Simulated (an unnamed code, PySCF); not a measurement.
# What PBE cost for C3H7FSi

C3H7FSi (SMILES FC1([SiH3])CC1) has 12 atoms, and is taken here as neutral and with spin multiplicity 1. A run at the MP2/def2-TZVPP level (264 basis functions) finished in the unnamed code, on 2 threads of an Intel Xeon Platinum 8375C (Ice Lake).

Neighbour distances include: Si–C 1.88 Å, C–F 1.38 Å, C–C 1.50 Å, Si–H 1.49 Å. NMR calculations, run with PySCF 2.14.0 (with in-house routines). Settings: pcSseg-2 (285 functions); density fitting. Hardware for each run: 1 thread of an Arm Neoverse V1.

| Method | Mean C shielding (ppm) | Mean H shielding (ppm) | HOMO–LUMO gap (eV) | Wall time |
| --- | --- | --- | --- | --- |
| B97-D | 146.9 | 29.23 | 6.51 | 48 s |
| PBE | 146.1 | 28.96 | 6.36 | 48 s |
| B3LYP | 147.6 | 29.23 | 8.11 | 35 s |
| PBE0 | 153.2 | 29.07 | 8.56 | 29 s |
| WP04 | 139.0 | 29.63 | 8.23 | 37 s |

With matching settings and hardware, B3LYP took about 0.73 times as long as PBE. A ratio under one can come from fewer iterations or a quieter host. No ratio to PBE is drawn for PBE0 or WP04, because of possibly different loads on the hosts.

Another geometry was used too. Neighbour distances include: Si–C 1.89 Å, C–F 1.39 Å, C–C 1.51 Å, Si–H 1.49 Å. Single points, computed with the unnamed code. Each run used 2 threads of an Intel Xeon Platinum 8375C (Ice Lake).

| Method | Basis | Energy (hartree) | Correlation energy (hartree) | Notes |
| --- | --- | --- | --- | --- |
| MP2 | def2-TZVPP (264 functions) | −506.97495 | −0.87612 | 9 frozen orbitals |
| CCSD(T) | def2-SVP (109 functions) | −506.51621 | −0.77255 | 9 frozen orbitals |

Another geometry was used too. Neighbour distances include: Si–C 1.90 Å, C–F 1.39 Å, C–C 1.50 Å, Si–H 1.46 Å. Single point, run with the unnamed code. Settings: def2-SVP (109 functions); no search from other starts. r²SCAN-D4 result: energy −507.41737 hartree, HOMO–LUMO gap 7.23 eV.

The MP2/def2-TZVPP run was launched with `dft run input.yaml --threads 2 --pin off --max-ram 5220MiB --events-out events.jsonl --progress --plain --runs-dir runs`.

Times are wall-clock times, each measured once on a host shared with other jobs, which makes it rough. The results hold for the settings shown, and need not be converged.
